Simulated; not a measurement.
# How long does CCSD(T) take for C3H7BClN?

C3H7BClN (SMILES ClBNC1CC1) has 13 atoms, and is taken here as neutral and with spin multiplicity 1. A run at the CCSD(T)/def2-SVP level (123 basis functions) needed 18 s, on 2 threads of an Intel Xeon at 2.7 GHz. Every run below took under a minute.

Neighbour distances include: B–Cl 1.78 Å, C–N 1.44 Å, C–C 1.51 Å, B–N 1.40 Å. Single points, run with an electronic-structure code. Each one ran with 2 threads of an Intel Xeon at 2.7 GHz.

| Method | Basis | Energy (hartree) | Correlation energy (hartree) | Wall time | Notes |
| --- | --- | --- | --- | --- | --- |
| MP2 | def2-TZVPP (295 functions) | −657.44692 | −1.00137 | 13 s | 10 frozen orbitals |
| CCSD(T) | def2-SVP (123 functions) | −656.96212 | −0.88581 | 18 s | 10 frozen orbitals |

No ratio is drawn from the two times, since the runs differ in settings.

Another geometry was used too. Neighbour distances include: B–Cl 1.73 Å, C–N 1.43 Å, C–C 1.50 Å, B–N 1.38 Å. Single point, computed with an electronic-structure code. Settings: def2-SVP (123 functions); no search from other starts. r²SCAN-D4 took 2.2 s on 2 threads of an Intel Xeon at 2.7 GHz. Result: energy −657.94375 hartree.

The CCSD(T)/def2-SVP run was launched with `dft run input.yaml --threads 2 --pin off --max-ram 4350MiB --events-out events.jsonl --progress --plain --runs-dir runs`.

Times are wall-clock times, each measured once on a host shared with other jobs, which makes it rough. The times of the program are those of a development build of December 2026. Unless noted, its times include a search for a lower state from other starts. The results hold for the settings shown, and need not be converged.
